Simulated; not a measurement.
# How long does CCSD(T) take for Ga4?

Ga4 has 4 atoms, and is taken here with a charge of +1 and with spin multiplicity 4, which need not be its ground state. A run at the CCSD(T)/def2-SVP level (128 basis functions) needed 75 s, on 4 threads of an Arm Neoverse V2, building on an earlier run.

Neighbour distances: Ga–Ga 2.73 Å. Single points, computed with an electronic-structure code. Settings: unrestricted; no search from other starts. Each run used 4 threads of an Arm Neoverse V2.

| Method | Basis | Energy (hartree) | Correlation energy (hartree) | Wall time | Notes |
| --- | --- | --- | --- | --- | --- |
| LDA | def2-TZVP (192 functions) | −7687.10073 | – | 2.0 s | started from an earlier run |
| PBE-D4 | def2-TZVP (192 functions) | −7698.05266 | – | 3.8 s | started from an earlier run |
| r²SCAN-D4 | def2-TZVP (192 functions) | −7699.13828 | – | 12 s | started from an earlier run |
| HF | 6-31G (108 functions) | −7691.45374 | – | 19 s |  |
| B3LYP-D4 | 6-31G (108 functions) | −7698.00636 | – | 3.3 s |  |
| BHLYP-D4 | def2-TZVP (192 functions) | −7699.09282 | – | 9.0 s | started from an earlier run |
| PBE0-D4 | def2-TZVP (192 functions) | −7698.18319 | – | 9.0 s | started from an earlier run |
| MP2 | def2-TZVP (192 functions) | −7693.58037 | −0.80584 | 20 s | 36 frozen orbitals; started from an earlier run |
| CCSD(T) | def2-SVP (128 functions) | −7692.56246 | −0.79092 | 75 s | 36 frozen orbitals; started from an earlier run |

On like hardware and at like settings, B3LYP-D4/6-31G took about 0.18 times as long as HF/6-31G. A ratio under one can come from fewer iterations or a quieter host. No ratio to HF/6-31G is drawn for the other higher levels, since the runs differ in settings.

The CCSD(T)/def2-SVP run was launched with `dft run in.yaml --threads 4 --pin off --events-out ev --progress --plain --max-ram 4787MiB`.

Each time is the wall time of a single run on a host shared with other jobs, which makes it rough. The program was a development build of December 2026, and later builds may differ in speed. The results hold for the settings shown, and need not be converged.
